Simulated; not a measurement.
# Timings for C3H9BeN: PBE, PBE0 and more

C3H9BeN has 14 atoms, and is taken here as neutral and with spin multiplicity 3, which need not be its ground state. A run at the PBE0-D4/def2-TZVP level (197 basis functions) finished in 33 s, on 2 threads of an Arm Neoverse N1. Every run below took under a minute.

Neighbour distances: C–N 1.45 Å, Be–N 1.52 Å, Be–C 1.68 Å, C–H 1.11 to 1.12 Å. Single points, computed with an electronic-structure code. Settings: def2-TZVP (197 functions); unrestricted; no search from other starts. Hardware for each run: 2 threads of an Arm Neoverse N1.

| Method | Energy (hartree) | Wall time | Notes |
| --- | --- | --- | --- |
| PBE-D4 | −188.87828 | 23 s | started from an earlier run |
| r²SCAN-D4 | −189.02322 | 42 s | started from an earlier run |
| PBE0-D4 | −188.90341 | 33 s |  |

No ratio to PBE-D4 is drawn for r²SCAN-D4 or PBE0-D4, because of different settings or a start from an earlier run.

The PBE0-D4 run was launched with `dft run in.yaml --threads 2 --pin off --events-out ev --progress --plain --max-ram 4352MiB`.

Times are wall-clock times, each measured once on a host shared with other jobs, which makes it rough. The times of the program are those of a development build of December 2026. Results belong to these settings; their convergence is not shown here.
